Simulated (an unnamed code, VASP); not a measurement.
# What PBE and HSE06 cost for Ga3AlAs4

The system is a crystal of composition Ga3AlAs4. A run at the HSE06 level (8 atoms, 4×4×4 k mesh) needed 80 s in the unnamed code, on one NVIDIA H100 GPU and 2 threads of an AMD EPYC 7R13 (Zen 3).

Cell: 8 atoms, space group P-43m, edges of 5.670 Å, angles of 90°, 22.79 Å³ per atom. Single points with forces, stress and bands on a path, run with the unnamed code. Settings: a 4×4×4 k mesh; no spin polarisation.

| Method | Basis | Gap (eV) | Pressure (GPa) | Largest force (eV/Å) | Wall time | Hardware | Notes |
| --- | --- | --- | --- | --- | --- | --- | --- |
| PBE | PAW, 420 eV | 0.80 | 2.5 | 0.048 | 6.6 s | 2 threads, Arm Neoverse V2 |  |
| r²SCAN | PAW, 500 eV | 1.30 | 0.0 | 0.004 | 10 s | 2 threads, AMD EPYC 7R13 (Zen 3) | also fields on a grid |
| HSE06 | PAW, 420 eV | 1.67 | 0.5 | 0.014 | 80 s | 1 × NVIDIA H100 + 2 threads, AMD EPYC 7R13 (Zen 3) |  |
| PBE0 | PAW, 420 eV | 2.25 | 0.3 | 0.006 | 67 s | 1 × NVIDIA H100 + 2 threads, AMD EPYC 7R13 (Zen 3) |  |

No ratio to PBE is drawn for r²SCAN, HSE06 or PBE0, since the runs differ in hardware or settings. The gap is 0.87 eV wider with HSE06 than with PBE.

Starting cell: 8 atoms, space group P-43m, edges of 5.740 Å, angles of 90°, 23.64 Å³ per atom. Relaxation of cell and atoms, computed with VASP 6.6.1. Settings: plane waves to 550 eV with PAW (Al, As, Ga_d); a 4×4×4 k mesh; no spin polarisation; r²SCAN. Result: relaxed volume 22.80 Å³/atom, gap 1.28 eV.

r²SCAN includes a first relaxation with PBE.

Each step of the r²SCAN (VASP) run was launched with `mpirun -np 1 vasp_std > vasp.out`.

Each time is the wall time of a single run on a shared host, where other jobs can slow it. Other jobs may have used the GPU too. The unnamed code was a development build of December 2026, and later builds may differ in speed. Gaps are read on the k mesh, which can miss the band edges. Results belong to these settings; their convergence is not shown here.
